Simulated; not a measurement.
# Timings for PdO3: PBE, B2PLYP and more

PdO3 has 4 atoms, and is taken here with a charge of +1 and with spin multiplicity 2. A run at the B2PLYP/def2-SVP level (73 basis functions) took 62 s, on 1 thread of an AMD EPYC 7R13 (Zen 3). Every run below took under five minutes.

Neighbour distances: Pd–O 1.68 to 1.72 Å. Single points, run with an electronic-structure code. Settings: def2-SVP (73 functions); unrestricted; core potential. Hardware for each run: 1 thread of an AMD EPYC 7R13 (Zen 3).
- PBE: 19 s; energy −352.56487 hartree
- r²SCAN: 32 s; energy −352.68514 hartree
- B3LYP: 19 s; energy −352.74292 hartree
- PBE0: 20 s; energy −352.44503 hartree
- ωB97M-V: 82 s; energy −352.52150 hartree
- B2PLYP (7 frozen orbitals): 62 s; energy −352.28631 hartree

No ratio to PBE is drawn for the higher levels, because of searches for a lower state. ⟨S²⟩ of the unrestricted determinant reaches 2.15, against 0.75 for a pure spin state.

The B2PLYP run was launched with `dft run in.yaml --threads 1 --pin off --events-out ev --progress --plain --max-ram 5120MiB --backend cpu`.

Each time is the wall time of a single run on a host shared with other jobs, which makes it rough. The times of the program are those of a development build of December 2026. Unless noted, its times include a search for a lower state from other starts. Results belong to these settings; their convergence is not shown here.
